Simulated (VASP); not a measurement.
# BaZnBi at 2 levels of theory: results, times and hardware

The system is a crystal of composition BaZnBi. A run at the r²SCAN level (6 atoms, 8×8×4 k mesh) took 27 min in VASP, with 1 MPI rank on an Intel Xeon.

Cell: 6 atoms, space group P6_3/mmc, edges of 4.855, 4.855 and 9.972 Å, angles of 90°, 90° and 120°, 33.92 Å³ per atom. Single point with forces and stress, run with VASP 6.6.1. Settings: plane waves to 500 eV with PAW (Ba_sv, Bi_d, Zn); an 8×8×4 k mesh; no spin polarisation. PBE took 4.2 min with 1 MPI rank on an Intel Xeon. Result: no gap, pressure 0.2 GPa.

Another cell: 6 atoms, space group P6_3/mmc, edges of 4.763, 4.763 and 9.646 Å, angles of 90°, 90° and 120°, 31.59 Å³ per atom. Single point with forces, stress and fields on a grid, computed with VASP 6.6.1. Settings: plane waves to 550 eV with PAW (Ba_sv, Bi_d, Zn); an 8×8×4 k mesh; no spin polarisation. r²SCAN took 27 min with 1 MPI rank on an Intel Xeon. Result: no gap, pressure 1.9 GPa.

The time of r²SCAN includes a first step with PBE, which took 6.4 min.

Each step of the r²SCAN run was launched with `mpirun -np 1 vasp_std > vasp.out`.

Each time is the wall time of a single run on a host shared with other jobs, which makes it rough. Results belong to these settings; their convergence is not shown here.
